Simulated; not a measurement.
# What HF and r²SCAN cost for AlSbPO

AlSbPO (SMILES [Al]1[O]2->[Sb][P]12) has 4 atoms, and is taken here as neutral and with spin multiplicity 2. A run at the r²SCAN-D4/def2-SVP level (76 basis functions) finished in 3.9 s, on 1 thread of an Intel Xeon 6975P-C (Granite Rapids).

Neighbour distances include: Sb–P 2.42 Å, Sb–O 2.26 Å, Al–P 2.45 Å, P–O 1.90 Å. Single points, computed with an electronic-structure code. Settings: unrestricted. Hardware for each run: 1 thread of an Intel Xeon 6975P-C (Granite Rapids).
- r²SCAN-D4 (def2-SVP, 76 functions; no search from other starts; core potential): 3.9 s; energy −898.99141 hartree
- HF (STO-3G, 50 functions): 6.3 s; energy −6901.07806 hartree

No cost ratio is given, since the runs differ in settings.

The r²SCAN-D4/def2-SVP run was launched with `dft run input.yaml --threads 1 --pin off --max-ram 2610MiB --events-out events.jsonl --progress --plain --runs-dir runs`.

Each time is the wall time of a single run on a host shared with other jobs, which makes it rough. The program was a development build of December 2026, and later builds may differ in speed. Unless noted, its times include a search for a lower state from other starts. The results hold for the settings shown, and need not be converged.
